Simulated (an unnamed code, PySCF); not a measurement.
CH4Cl2Si: results and run times by method

CH4Cl2Si has 8 atoms, and is taken here as neutral and with spin multiplicity 1. A run at the CCSD(T)/def2-TZVPP level (213 basis functions) finished in 21 s in the unnamed code, on 8 threads of an Arm Neoverse V2.

Neighbour distances: Si–Cl 2.05 Å, Si–C 1.85 Å, Si–H 1.48 Å, C–H 1.09 Å. The geometry need not be a minimum. Single points, computed with the unnamed code. Each run used 8 threads of an Arm Neoverse V2.

Method     Basis                       Energy (hartree)  Correlation energy (hartree)  HOMO–LUMO gap (eV)  Wall time  Notes
LDA        def2-TZVPP (213 functions)  −1246.05342       –                             –                   0.50 s
PBE-D4     def2-TZVPP (213 functions)  −1249.99858       –                             –                   0.75 s
B97M-V     def2-TZVPP (213 functions)  −1250.27099       –                             –                   2.9 s
r²SCAN-D4  def2-TZVPP (213 functions)  −1250.47062       –                             –                   1.6 s
B3LYP-D4   def2-TZVPP (213 functions)  −1250.64373       –                             –                   1.1 s
PBE0-D4    def2-TZVPP (213 functions)  −1250.11145       –                             9.39                1.2 s
ωB97M-V    def2-TZVPP (213 functions)  −1250.48909       –                             –                   3.1 s
B2PLYP     def2-TZVPP (213 functions)  −1250.15979       –                             –                   1.8 s      16 frozen orbitals
MP2        def2-QZVPP (387 functions)  −1249.08018       −0.73727                      –                   5.5 s      16 frozen orbitals
RPA@PBE    def2-TZVPP (213 functions)  −1249.40279       −1.14456                      –                   1.6 s      16 frozen orbitals
CCSD(T)    def2-TZVPP (213 functions)  −1249.06708       −0.76075                      –                   21 s       16 frozen orbitals

At the same numerical settings on the same kind of machine, B2PLYP/def2-TZVPP took about 0.60 times as long as B97M-V/def2-TZVPP, RPA@PBE/def2-TZVPP about 0.55 times and CCSD(T)/def2-TZVPP about 7.2 times. A ratio under one can come from fewer iterations or a quieter host. No ratio to B97M-V/def2-TZVPP is drawn for MP2/def2-QZVPP, since the runs differ in settings.

Another geometry was used too. Neighbour distances: Si–Cl 2.06 Å, Si–C 1.85 Å, Si–H 1.48 Å, C–H 1.10 Å. NMR calculations, computed with PySCF 2.14.0 (with in-house routines). Settings: pcSseg-2 (221 functions); density fitting. Each run used 1 thread of an Arm Neoverse V1.

Method  Mean C shielding (ppm)  Mean H shielding (ppm)  HOMO–LUMO gap (eV)
PBE     171.2                   29.13                   6.90
B3LYP   171.4                   29.43                   8.73

The CCSD(T)/def2-TZVPP run was launched with:
    dft run in.yaml --threads 8 --pin off --events-out ev --progress --plain --max-ram 19148MiB

Times are wall-clock times, each measured once on a shared host, where other jobs can slow it. The times of the unnamed code are those of a development build of December 2026. Unless noted, its times include a search for a lower state from other starts. Results belong to these settings; their convergence is not shown here.
